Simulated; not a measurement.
# Timings for LiSrNiF6: PBE and r²SCAN

The system is a crystal of composition LiSrNiF6. A run at the r²SCAN level (18 atoms, 7×7×4 k mesh) took 24 min, on 1 thread of an Arm Neoverse V1.

Cell: 18 atoms, space group P-31c, edges of 5.223, 5.223 and 10.470 Å, angles of 90°, 90° and 120°, 13.74 Å³ per atom. Single points with forces, stress, populations and field gradients, run with an electronic-structure code. Settings: a 7×7×4 k mesh; spin-polarised. Hardware for each run: 1 thread of an Arm Neoverse V1.
- PBE (plane waves to 420 eV with PAW): 4.0 min; no gap, pressure −1.5 GPa, largest force 0.270 eV/Å, net moment 2.00 μB
- r²SCAN (plane waves to 500 eV with PAW): 24 min; no gap, pressure −4.9 GPa, largest force 0.558 eV/Å, net moment 2.00 μB

No ratio is drawn from the two times, since the runs differ in settings.

The r²SCAN run was launched with `dft run input.yaml --threads 1 --pin off --max-ram 3072MiB --backend cpu --events-out ev --progress --plain --runs-dir out`.

Each time is the wall time of a single run on a host shared with other jobs, which makes it rough. The program was a development build of December 2026, and later builds may differ in speed. With spin, its times can include a search for a lower state. The results hold for the settings shown, and need not be converged.
